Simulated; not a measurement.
# The cost of calculations on CHF2GaO

CHF2GaO (SMILES O=[CH][Ga]([F])[F]) has 6 atoms, and is taken here as neutral and with spin multiplicity 1. A run at the CCSD(T)/def2-SVP level (93 basis functions) finished in 7.8 s, on 2 threads of an Arm Neoverse V1. Every run below took under ten seconds.

Neighbour distances: Ga–F 1.76 to 1.77 Å, Ga–C 2.05 Å, C–O 1.20 Å, C–H 1.11 Å. Single points, computed with an electronic-structure code. Each one ran with 2 threads of an Arm Neoverse V1.

| Method | Basis | Energy (hartree) | Correlation energy (hartree) | HOMO–LUMO gap (eV) | Dipole (D) | Wall time | Notes |
| --- | --- | --- | --- | --- | --- | --- | --- |
| PBE0 | def2-TZVPD (220 functions) | −2238.09903 | – | 4.97 | 2.69 | 7.2 s | also forces |
| MP2 | def2-TZVPP (186 functions) | −2236.73815 | −1.10161 | – | – | 3.6 s | 13 frozen orbitals |
| CCSD(T) | def2-SVP (93 functions) | −2235.90519 | −0.91063 | – | – | 7.8 s | 13 frozen orbitals |

No ratio to PBE0/def2-TZVPD is drawn for MP2/def2-TZVPP or CCSD(T)/def2-SVP, since the runs differ in settings.

Another geometry was used too. Neighbour distances: Ga–F 1.77 to 1.78 Å, Ga–C 2.14 Å, C–O 1.17 Å, C–H 1.10 Å. Single point, run with an electronic-structure code. Settings: def2-SVP (93 functions); no search from other starts. r²SCAN-D4 took 1.4 s on 2 threads of an Arm Neoverse V1. Result: energy −2237.87819 hartree.

The CCSD(T)/def2-SVP run was launched with `dft run input.yaml --threads 2 --pin off --max-ram 4350MiB --events-out events.jsonl --progress --plain --runs-dir runs`.

Each time is the wall time of a single run on a host shared with other jobs, which makes it rough. The times of the program are those of a development build of December 2026. Unless noted, its times include a search for a lower state from other starts. The results hold for the settings shown, and need not be converged.
